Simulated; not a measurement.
Si4N: results and run times by method

Si4N has 5 atoms, and is taken here with a charge of +1 and with spin multiplicity 1. A run at the PBE0-D4/def2-TZVP level (179 basis functions) needed 2.4 s, on 4 threads of an Arm Neoverse V1, building on an earlier run.

Neighbour distances: Si–Si 2.33 to 2.43 Å, Si–N 1.75 to 2.16 Å. Single points, computed with an electronic-structure code. Settings: def2-TZVP (179 functions); no search from other starts; started from an earlier run. Each run used 4 threads of an Arm Neoverse V1.

Method   Energy (hartree)  HOMO–LUMO gap (eV)  Wall time
PBE-D4   −1211.84523       2.01                1.6 s
PBE0-D4  −1211.92178       3.42                2.4 s

No cost ratio is given, because of a start from an earlier run.

The PBE0-D4 run was launched with:
    dft run in.yaml --threads 4 --pin off --events-out ev --progress --plain --max-ram 4787MiB

Each time is the wall time of a single run on a shared host, where other jobs can slow it. The program was a development build of December 2026, and later builds may differ in speed. The results hold for the settings shown, and need not be converged.
